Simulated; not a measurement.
# C4H13BSi: results and run times by method

C4H13BSi (SMILES BC[Si](C)(C)C) has 19 atoms, and is taken here as neutral and with spin multiplicity 1. A run at the CCSD(T)/def2-SVP level (153 basis functions) needed 23 s, on 4 threads of an Intel Xeon Platinum 8375C (Ice Lake). Every run below took under a minute.

Neighbour distances: Si–C 1.87 to 1.91 Å, B–C 1.53 Å, C–H 1.09 Å, B–H 1.20 Å. Single points, computed with an electronic-structure code. Each one ran with 4 threads of an Intel Xeon Platinum 8375C (Ice Lake).

| Method | Basis | Energy (hartree) | Correlation energy (hartree) | HOMO–LUMO gap (eV) | Dipole (D) | Wall time | Notes |
| --- | --- | --- | --- | --- | --- | --- | --- |
| LDA | def2-TZVPP (379 functions) | −471.69644 | – | 4.91 | – | 6.0 s |  |
| revPBE-D4 | def2-TZVPP (379 functions) | −474.62163 | – | 5.15 | – | 7.5 s |  |
| B97M-V | def2-TZVPP (379 functions) | −474.64839 | – | 5.69 | – | 25 s |  |
| r²SCAN-D4 | def2-TZVPP (379 functions) | −474.55841 | – | 5.70 | 1.46 | 15 s | also forces |
| HSE06-D4 | def2-TZVPP (379 functions) | −474.33148 | – | 6.51 | – | 12 s |  |
| PBE0-D4 | def2-TZVPP (379 functions) | −474.35186 | – | 7.29 | – | 13 s |  |
| r²SCAN0-D4 | def2-TZVPP (379 functions) | −474.54578 | – | 7.67 | – | 16 s |  |
| PBE-QIDH | def2-TZVPP (379 functions) | −474.23234 | – | – | – | 21 s | 10 frozen orbitals |
| MP2 | def2-TZVPP (379 functions) | −473.71151 | −0.94377 | – | – | 9.0 s | 10 frozen orbitals |
| RPA@PBE | def2-TZVPP (379 functions) | −474.36143 | −1.65364 | – | – | 16 s | 10 frozen orbitals |
| CCSD(T) | def2-SVP (153 functions) | −473.34095 | −0.87950 | – | – | 23 s | 10 frozen orbitals |

With matching settings and hardware, PBE-QIDH/def2-TZVPP took about 3.5 times as long as LDA/def2-TZVPP, MP2/def2-TZVPP about 1.5 times and RPA@PBE/def2-TZVPP about 2.6 times. No ratio to LDA/def2-TZVPP is drawn for r²SCAN-D4/def2-TZVPP or CCSD(T)/def2-SVP, since the runs differ in settings.

The CCSD(T)/def2-SVP run was launched with `dft run in.yaml --threads 4 --pin off --events-out ev --progress --plain --max-ram 11315MiB`.

Each time is the wall time of a single run on a host shared with other jobs, which makes it rough. The program was a development build of December 2026, and later builds may differ in speed. Unless noted, its times include a search for a lower state from other starts. Results belong to these settings; their convergence is not shown here.
